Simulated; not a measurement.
What HF and r²SCAN cost for C2H6BeGe

C2H6BeGe has 10 atoms, and is taken here as neutral and with spin multiplicity 1. A run at the r²SCAN-D4/def2-SVP level (99 basis functions) took 2.2 s, on 2 threads of an Arm Neoverse V1. Every run below took under ten seconds.

Neighbour distances include: Ge–C 2.03 Å, Be–Ge 2.25 Å, C–C 1.52 Å, C–H 1.09 to 1.10 Å. Single points, run with an electronic-structure code. Hardware for each run: 2 threads of an Arm Neoverse V1.

Method     Basis                    Energy (hartree)  Wall time  Notes
r²SCAN-D4  def2-SVP (99 functions)  −2171.07371       2.2 s      no search from other starts
HF         STO-3G (39 functions)    −2144.38889       0.20 s

No cost ratio is given, since the runs differ in settings.

The r²SCAN-D4/def2-SVP run was launched with:
    dft run input.yaml --threads 2 --pin off --max-ram 4350MiB --events-out events.jsonl --progress --plain --runs-dir runs

Times are wall-clock times, each measured once on a shared host, where other jobs can slow it. The program was a development build of December 2026, and later builds may differ in speed. Unless noted, its times include a search for a lower state from other starts. Results belong to these settings; their convergence is not shown here.
